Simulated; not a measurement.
Timings for SiPH3Se: HF and r²SCAN

SiPH3Se has 6 atoms, and is taken here with a charge of +1 and with spin multiplicity 2. A run at the r²SCAN-D4/def2-SVP level (83 basis functions) took 5.4 s, on 1 thread of an Arm Neoverse V1. Every run below took under ten seconds.

Neighbour distances: P–Se 2.81 Å, Si–Se 2.17 Å, P–H 1.38 to 1.39 Å. Single points, run with an electronic-structure code. Settings: unrestricted. Hardware for each run: 1 thread of an Arm Neoverse V1.

Method     Basis                    Energy (hartree)  Wall time  Notes
r²SCAN-D4  def2-SVP (83 functions)  −3033.33382       5.4 s      no search from other starts
HF         STO-3G (39 functions)    −2997.60337       1.6 s

No ratio is drawn from the two times, since the runs differ in settings.

The r²SCAN-D4/def2-SVP run was launched with:
    dft run input.yaml --threads 1 --pin off --max-ram 2610MiB --events-out events.jsonl --progress --plain --runs-dir runs

Each time is the wall time of a single run on a shared host, where other jobs can slow it. The times of the program are those of a development build of December 2026. Unless noted, its times include a search for a lower state from other starts. Results belong to these settings; their convergence is not shown here.
